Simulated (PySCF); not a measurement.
The cost of calculations on C5H7FO

C5H7FO (SMILES FC1=COCCC1) has 14 atoms, and is taken here as neutral and with spin multiplicity 1. A run at the PBE0/def2-SVP level (133 basis functions) needed 6.6 s in PySCF, on 1 thread of an Arm Neoverse V1. Every run below took under a minute.

Neighbour distances: C–F 1.36 Å, C–O 1.36 to 1.42 Å, C–C 1.33 to 1.53 Å, C–H 1.08 to 1.10 Å. NMR calculation with field gradients, computed with PySCF 2.14.0 (with in-house routines). Settings: pcSseg-1 (154 functions); density fitting; continuum solvent, water. B97-2 took 17 s on 1 thread of an Arm Neoverse V1. Result: mean C shielding 104.3 ppm, mean H shielding 28.35 ppm, HOMO–LUMO gap 6.95 eV.

The geometry is the same as above. Single point, computed with PySCF 2.14.0 (with in-house routines). Settings: def2-SVP (133 functions); density fitting; continuum solvent, water. PBE0 took 6.6 s on 1 thread of an Arm Neoverse V1. Result: energy −369.10508 hartree, HOMO–LUMO gap 7.30 eV, dipole 2.79 D.

Each time is the wall time of a single run on a shared host, where other jobs can slow it. Results belong to these settings; their convergence is not shown here.
